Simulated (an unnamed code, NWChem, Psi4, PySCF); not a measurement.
C2HO at 19 levels of theory: results, times and hardware

C2HO (SMILES C#C[O]) has 4 atoms, and is taken here as neutral and with spin multiplicity 4, which need not be its ground state. A run at the CCSD(T)/cc-pVTZ level (104 basis functions) needed 68 s in the unnamed code, on 1 thread of an Arm Neoverse V1.

Neighbour distances: C–O 1.17 Å, C–C 1.29 Å, C–H 1.07 Å. Single points, computed with the unnamed code. Settings: unrestricted. Each run used 1 thread of an Arm Neoverse V1.

Method    Basis                    Energy (hartree)  Correlation energy (hartree)  Wall time  Notes
BLYP      cc-pVTZ (104 functions)  −151.78532        –                             5.1 s
PBE       cc-pVTZ (104 functions)  −151.63996        –                             5.4 s
r²SCAN    cc-pVTZ (104 functions)  −151.73895        –                             11 s
HF        cc-pVTZ (104 functions)  −151.00466        –                             4.2 s
B3LYP     cc-pVTZ (104 functions)  −151.81557        –                             8.1 s
BHLYP     cc-pVTZ (104 functions)  −151.73175        –                             9.3 s
PBE0      cc-pVTZ (104 functions)  −151.64018        –                             7.5 s
B2PLYP    cc-pVTZ (104 functions)  −151.69472        –                             11 s       3 frozen orbitals
MP2       cc-pVTZ (104 functions)  −151.46264        −0.45798                      3.3 s      3 frozen orbitals
RPA@PBE   cc-pVTZ (104 functions)  −151.73086        −0.76444                      9.6 s      3 frozen orbitals
CCSD(T)   cc-pVTZ (104 functions)  −151.50385        −0.49918                      68 s       3 frozen orbitals
CCSDT     STO-3G (16 functions)    −149.11102        −0.14746                      1.1 s      3 frozen orbitals
CCSDT(Q)  STO-3G (16 functions)    −149.11140        −0.14783                      1.4 s      3 frozen orbitals
CCSDTQ    STO-3G (16 functions)    −149.11143        −0.14786                      60 s       3 frozen orbitals
full CI   STO-3G (16 functions)    −149.11144        –                             14 s       3 frozen orbitals

No ratio to PBE/cc-pVTZ is drawn for the higher levels, because of different settings or searches for a lower state. MP2/cc-pVTZ gives 92 % of the correlation energy of CCSD(T)/cc-pVTZ.

The geometry is the same as above. Single points, computed with Psi4 1.11. Settings: cc-pVTZ (104 functions); unrestricted.

Method  Energy (hartree)  Correlation energy (hartree)  Dipole (D)  Hardware                                               Notes
PBE     −151.63996        –                             1.23        1 thread, Intel Xeon Platinum 8488C (Sapphire Rapids)  also forces
M06-L   −151.79323        –                             1.53        1 thread, Intel Xeon 6975P-C (Granite Rapids)
HF      −151.00466        –                             2.38        1 thread, AMD EPYC 7R43 (Zen 3)                        also forces
M06-2X  −151.74963        –                             1.99        1 thread, Intel Xeon 6975P-C (Granite Rapids)
B2PLYP  −151.69473        –                             –           1 thread, AMD EPYC 7R43 (Zen 3)                        3 frozen orbitals; density fitting for correlation
MP2     −151.46264        −0.45798                      –           1 thread, AMD EPYC 7R43 (Zen 3)                        3 frozen orbitals
MP3     −151.47486        −0.47020                      –           1 thread, Intel Xeon 6975P-C (Granite Rapids)          3 frozen orbitals
CCSD    −151.48282        −0.47816                      –           1 thread, Intel Xeon Platinum 8259CL (Cascade Lake)    3 frozen orbitals

With matching settings and hardware, M06-2X took about as long as M06-L. No ratio to M06-L is drawn for the other higher levels, since the runs differ in hardware or settings. MP2 gives 96 % of the correlation energy of CCSD.

The geometry is the same as above. Single points, run with PySCF 2.14.0. Settings: cc-pVTZ (104 functions); unrestricted. Each run used 1 thread of an Arm Neoverse V1.

Method   Energy (hartree)  Correlation energy (hartree)  Dipole (D)  Notes
PBE      −151.63996        –                             1.23
r²SCAN   −151.73895        –                             1.45
B3LYP    −151.81557        –                             1.56
B2PLYP   −151.69472        –                             –           3 frozen orbitals
CCSD(T)  −151.50385        −0.49918                      –           3 frozen orbitals

The geometry is the same as above. Single points, computed with NWChem 7.3.0. Settings: cc-pVTZ (104 functions); unrestricted.

Method  Energy (hartree)  Correlation energy (hartree)  Dipole (D)  Hardware                                             Notes
PBE     −151.63996        –                             1.23        1 thread, Intel Xeon Platinum 8375C (Ice Lake)
M06-L   −151.79323        –                             1.53        1 thread, AMD EPYC 9R45 (Zen 5)
HF      −151.00466        –                             2.38        1 thread, Intel Xeon 6975P-C (Granite Rapids)
PBE0    −151.64018        –                             1.64        1 thread, AMD EPYC 9R45 (Zen 5)
B2PLYP  −151.69472        –                             –           1 thread, Intel Xeon Platinum 8259CL (Cascade Lake)  3 frozen orbitals
MP2     −151.46264        −0.45798                      –           1 thread, Intel Xeon 6975P-C (Granite Rapids)        3 frozen orbitals

The CCSD(T)/cc-pVTZ (unnamed code) run was launched with:
    dft run input.yaml --threads 1 --pin off --max-ram 3480MiB --events-out events.jsonl --progress --plain --runs-dir runs

Each time is the wall time of a single run on a host shared with other jobs, which makes it rough. The unnamed code was a development build of December 2026, and later builds may differ in speed. Unless noted, its times include a search for a lower state from other starts. Results belong to these settings; their convergence is not shown here.
